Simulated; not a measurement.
# C4H8GeO: results and run times by method

C4H8GeO (SMILES C=CC=[C](O)[GeH3]) has 14 atoms, and is taken here as neutral and with spin multiplicity 1. A run at the r²SCAN-D4/def2-SVP level (142 basis functions) needed 3.3 s, on 2 threads of an Arm Neoverse V1.

Neighbour distances include: Ge–C 1.96 Å, C–O 1.36 Å, C–C 1.33 to 1.44 Å, Ge–H 1.49 to 1.50 Å. Single points, computed with an electronic-structure code. Each one ran with 2 threads of an Arm Neoverse V1.

| Method | Basis | Energy (hartree) | HOMO–LUMO gap (eV) | Wall time | Notes |
| --- | --- | --- | --- | --- | --- |
| r²SCAN-D4 | def2-SVP (142 functions) | −2308.83489 | 3.94 | 3.3 s | no search from other starts |
| HF | STO-3G (51 functions) | −2279.80770 | – | 0.32 s |  |

No cost ratio is given, since the runs differ in settings.

The r²SCAN-D4/def2-SVP run was launched with `dft run input.yaml --threads 2 --pin off --max-ram 5220MiB --events-out events.jsonl --progress --plain --runs-dir runs`.

Times are wall-clock times, each measured once on a shared host, where other jobs can slow it. The program was a development build of December 2026, and later builds may differ in speed. Unless noted, its times include a search for a lower state from other starts. Results belong to these settings; their convergence is not shown here.
